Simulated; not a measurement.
# How long does HSE06 take for InSi47C47?

The system is a supercell of composition InSi47C47 with a charge of −1 per cell. A run at the HSE06 level (95 atoms, 1×1×1 shifted k mesh) finished in 2.4 min, on 8 threads of an Intel Xeon Platinum 8375C (Ice Lake), building on an earlier run. Every run below took under five minutes.

Cell: 95 atoms, edges of 10.718, 10.718 and 10.129 Å, angles of 90°, 90° and 120°, 10.61 Å³ per atom. Single points with forces, computed with an electronic-structure code. Settings: a 1×1×1 shifted k mesh; no spin polarisation. Each run used 8 threads of an Intel Xeon Platinum 8375C (Ice Lake).
- PBE (plane waves to 420 eV with PAW (an earlier set); started from an earlier run): 7.5 s; gap 0.88 eV, largest force 0.018 eV/Å
- r²SCAN (plane waves to 500 eV with PAW (an earlier set)): 18 s; gap 1.02 eV, largest force 0.156 eV/Å
- HSE06 (plane waves to 420 eV with PAW (an earlier set); started from an earlier run; also populations and analysis of states): 2.4 min; gap 1.48 eV, largest force 0.281 eV/Å

No ratio to PBE is drawn for r²SCAN or HSE06, since the runs differ in settings. The gap is 0.60 eV wider with HSE06 than with PBE.

The HSE06 run was launched with `dft run input.yaml --threads 8 --pin off --max-ram 19783MiB --backend cpu --events-out ev --progress --plain --runs-dir out`.

Each time is the wall time of a single run on a shared host, where other jobs can slow it. The times of the program are those of a development build of December 2026. Gaps lie between the cell's highest filled and lowest empty level on the k mesh. The results hold for the settings shown, and need not be converged.
